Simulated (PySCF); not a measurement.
# C3H4N2O: results and run times by method

C3H4N2O (SMILES Cc1ncno1) has 10 atoms, and is taken here as neutral and with spin multiplicity 1. An NMR calculation at the HSE06/def2-TZVP level (210 basis functions) finished in 24 s in PySCF, on 1 thread of an Intel Xeon at 2.6 GHz. Every run below took under a minute.

Neighbour distances include: N–O 1.36 Å, C–O 1.34 Å, C–N 1.30 to 1.36 Å, C–C 1.48 Å. NMR calculations with field gradients, run with PySCF 2.14.0 (with in-house routines). Settings: density fitting. Hardware for each run: 1 thread of an Intel Xeon at 2.6 GHz.
- HSE06 (def2-TZVP, 210 functions; continuum solvent, chloroform): 24 s; mean C shielding 66.9 ppm, mean H shielding 27.71 ppm, HOMO–LUMO gap 6.84 eV
- PBE0 (ANO-RCC-VDZP, 104 functions; continuum solvent, dichloromethane): 18 s; mean C shielding 72.1 ppm, mean H shielding 27.51 ppm, HOMO–LUMO gap 7.71 eV

No cost ratio is given, since the runs differ in settings.

Each time is the wall time of a single run on a host shared with other jobs, which makes it rough. Results belong to these settings; their convergence is not shown here.
